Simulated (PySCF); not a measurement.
# How long does PBE0 take for C6H15NSi2?

C6H15NSi2 (SMILES C1CC(C2C[SiH2]N[SiH2]2)C1) has 24 atoms, and is taken here as neutral and with spin multiplicity 1. An NMR calculation at the PBE0/pcSseg-1 level (242 basis functions) finished in 57 s in PySCF, on 1 thread of an Arm Neoverse V1.

Neighbour distances include: Si–N 1.74 to 1.75 Å, Si–C 1.89 to 1.90 Å, C–C 1.52 to 1.55 Å, Si–H 1.50 Å. NMR calculations, run with PySCF 2.14.0 (with in-house routines). Settings: pcSseg-1 (242 functions); density fitting. Each run used 1 thread of an Arm Neoverse V1.

| Method | Mean C shielding (ppm) | Mean H shielding (ppm) | HOMO–LUMO gap (eV) | Wall time | Notes |
| --- | --- | --- | --- | --- | --- |
| CAM-B3LYP | 154.6 | 29.12 | 10.10 | 82 s |  |
| PBE0 | 156.8 | 28.92 | 7.78 | 57 s | continuum solvent, methanol |

No cost ratio is given, since the runs differ in settings.

Times are wall-clock times, each measured once on a host shared with other jobs, which makes it rough. The results hold for the settings shown, and need not be converged.
